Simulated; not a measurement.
# What PBE and CCSD(T) cost for Sn5

Sn5 has 5 atoms, and is taken here as neutral and with spin multiplicity 1. A run at the CCSD(T)/def2-SVP level (130 basis functions) finished in 61 s, on 4 threads of an Arm Neoverse V2, building on an earlier run. Every run below took under five minutes.

Neighbour distances: Sn–Sn 2.78 to 3.30 Å. Single points, computed with an electronic-structure code. Settings: no search from other starts; core potential; started from an earlier run. Hardware for each run: 4 threads of an Arm Neoverse V2.
- PBE-D4 (def2-TZVP, 250 functions; also forces): 4.9 s; energy −1071.68986 hartree, HOMO–LUMO gap 0.27 eV, dipole 0.45 D
- revPBE-D4 (def2-TZVP, 250 functions): 4.1 s; energy −1071.92974 hartree, HOMO–LUMO gap 0.30 eV
- r²SCAN-D4 (def2-TZVP, 250 functions): 9.5 s; energy −1072.06785 hartree, HOMO–LUMO gap 0.42 eV
- PBE0-D4 (def2-TZVP, 250 functions): 8.0 s; energy −1071.70817 hartree, HOMO–LUMO gap 1.51 eV
- B2PLYP (def2-TZVP, 250 functions; 20 frozen orbitals): 16 s; energy −1070.63170 hartree
- CCSD(T) (def2-SVP, 130 functions; 20 frozen orbitals): 61 s; energy −1067.39119 hartree, correlation energy −0.56085 hartree

No ratio to PBE-D4/def2-TZVP is drawn for the higher levels, since the runs differ in settings.

The CCSD(T)/def2-SVP run was launched with `dft run in.yaml --threads 4 --pin off --events-out ev --progress --plain --max-ram 4787MiB`.

Times are wall-clock times, each measured once on a host shared with other jobs, which makes it rough. The times of the program are those of a development build of December 2026. Results belong to these settings; their convergence is not shown here.
